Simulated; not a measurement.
How long does r²SCAN take for YAl?

The system is a crystal of composition YAl. A relaxation of cell and atoms at the r²SCAN level (4 atoms, 12×12×10 k mesh) needed 9.4 min, on 1 thread of an Intel Xeon Platinum 8259CL (Cascade Lake). Every run below took under ten minutes.

Starting cell: 4 atoms, space group Cmcm, edges of 6.084, 6.084 and 4.337 Å, angles of 90°, 90° and 141.6°, 24.94 Å³ per atom. Relaxations of cell and atoms, run with an electronic-structure code. Settings: a 12×12×10 k mesh; no spin polarisation.

Method  Basis        Relaxed volume (Å³/atom)  Gap (eV)  Wall time  Hardware
PBE     PAW, 420 eV  24.77                     none      2.1 min    2 threads, Arm Neoverse V2
PBEsol  PAW, 420 eV  23.89                     none      22 s       4 threads, Intel Xeon 6975P-C (Granite Rapids)
r²SCAN  PAW, 500 eV  25.57                     none      9.4 min    1 thread, Intel Xeon Platinum 8259CL (Cascade Lake)

No ratio to PBE is drawn for r²SCAN, since the runs differ in hardware and settings.

The r²SCAN run was launched with:
    dft run input.yaml --threads 1 --pin off --max-ram 2560MiB --backend cpu --events-out ev --progress --plain --runs-dir out

Times are wall-clock times, each measured once on a shared host, where other jobs can slow it. The times of the program are those of a development build of December 2026. The results hold for the settings shown, and need not be converged.
